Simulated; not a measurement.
# MgZnS2: results and run times by method

The system is a crystal of composition MgZnS2. A run at the HSE06 level (4 atoms, 6×6×2 k mesh) needed 26 s, on 4 threads of an Intel Xeon Platinum 8488C (Sapphire Rapids). Every run below took under a minute.

Cell: 4 atoms, space group P3m1, edges of 3.910, 3.910 and 6.382 Å, angles of 90°, 90° and 120°, 21.13 Å³ per atom. Single points with forces and stress, computed with an electronic-structure code. Settings: plane waves to 420 eV with PAW; no spin polarisation. Each run used 4 threads of an Intel Xeon Platinum 8488C (Sapphire Rapids).

| Method | k mesh | Gap (eV) | Pressure (GPa) | Largest force (eV/Å) | Wall time | Notes |
| --- | --- | --- | --- | --- | --- | --- |
| PBE | 6×6×4 | 2.48 | 1.6 | 0.046 | 1.4 s |  |
| HSE06 | 6×6×2 | 3.66 | 0.7 | 0.090 | 26 s | also fields on a grid |

No ratio is drawn from the two times, since the runs differ in settings.

The HSE06 run was launched with `dft run input.yaml --threads 4 --pin off --max-ram 3686MiB --backend cpu --events-out ev --progress --plain --runs-dir out`.

Times are wall-clock times, each measured once on a host shared with other jobs, which makes it rough. The times of the program are those of a development build of December 2026. Gaps are read on the k mesh, which can miss the band edges. The results hold for the settings shown, and need not be converged.
